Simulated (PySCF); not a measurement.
# Timings for C4H12BNO: BP86 and PBE0

C4H12BNO (SMILES COB(C)N(C)C) has 19 atoms, and is taken here as neutral and with spin multiplicity 1. An NMR calculation at the PBE0/pcSseg-1 level (179 basis functions) took 12 s in PySCF, on 1 thread of an AMD EPYC 9R45 (Zen 5). Every run below took under a minute.

Neighbour distances include: C–O 1.40 Å, B–O 1.37 Å, C–N 1.44 to 1.45 Å, B–N 1.40 Å. NMR calculations, computed with PySCF 2.14.0 (with in-house routines). Settings: pcSseg-1 (179 functions); density fitting. Each one ran with 1 thread of an AMD EPYC 9R45 (Zen 5).
- BP86: 20 s; mean C shielding 149.3 ppm, mean H shielding 29.26 ppm, HOMO–LUMO gap 5.79 eV
- PBE0: 12 s; mean C shielding 154.9 ppm, mean H shielding 29.32 ppm, HOMO–LUMO gap 7.83 eV

At the same numerical settings on the same kind of machine, PBE0 took about 0.62 times as long as BP86. A ratio under one can come from fewer iterations or a quieter host.

Each time is the wall time of a single run on a host shared with other jobs, which makes it rough. The results hold for the settings shown, and need not be converged.
